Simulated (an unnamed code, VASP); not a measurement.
# Timings for Al33O48: PBE, HSE06 and more

The system is a supercell of composition Al33O48. A run at the HSE06 level (81 atoms, 1×1×1 k mesh) needed 1.9 min in the unnamed code, on 8 threads of an Arm Neoverse V2.

Cell: 81 atoms, edges of 10.361 Å, angles of 55.3°, 8.65 Å³ per atom. Single points with forces, computed with the unnamed code. Settings: spin-polarised; total moment held. Each one ran with 8 threads of an Arm Neoverse V2.
- PBE (plane waves to 420 eV with PAW (an earlier set); 1×1×1 shifted mesh): 15 s; gap 0.07 eV, largest force 0.211 eV/Å, net moment 1.00 μB
- r²SCAN (plane waves to 500 eV with PAW (an earlier set); 1×1×1 mesh): 17 s; gap 0.09 eV, largest force 0.436 eV/Å, net moment 1.00 μB
- HSE06 (plane waves to 420 eV with PAW (an earlier set); 1×1×1 mesh): 1.9 min; gap 0.38 eV, largest force 0.559 eV/Å, net moment 1.00 μB

No ratio to PBE is drawn for r²SCAN or HSE06, since the runs differ in settings. At one k point in this cell, the results of HSE06 may be off.

Cell: 81 atoms, edges of 10.361 Å, angles of 55.3°, 8.65 Å³ per atom. Its atoms' positions may differ from those above. Single points with forces, stress and populations, run with VASP 6.6.1. Settings: a 1×1×1 k mesh; spin-polarised; total moment held. Each one ran with one NVIDIA H100 GPU and 1 MPI rank on an AMD EPYC 7R13 (Zen 3).
- PBE (plane waves to 520 eV with PAW (Al, O); also fields on a grid): pressure 9.8 GPa, largest force 0.023 eV/Å, net moment 1.00 μB
- r²SCAN (plane waves to 580 eV with PAW (Al, O)): pressure 2.0 GPa, largest force 0.439 eV/Å, net moment 1.00 μB

The HSE06 run was launched with `dft run input.yaml --threads 8 --pin off --max-ram 19783MiB --backend cpu --events-out ev --progress --plain --runs-dir out`.

Times are wall-clock times, each measured once on a shared host, where other jobs can slow it. The unnamed code was a development build of December 2026, and later builds may differ in speed. With spin, its times can include a search for a lower state. Gaps lie between the cell's highest filled and lowest empty level on the k mesh. The 1×1×1 mesh is coarse, and a denser one would cost more. Results belong to these settings; their convergence is not shown here.
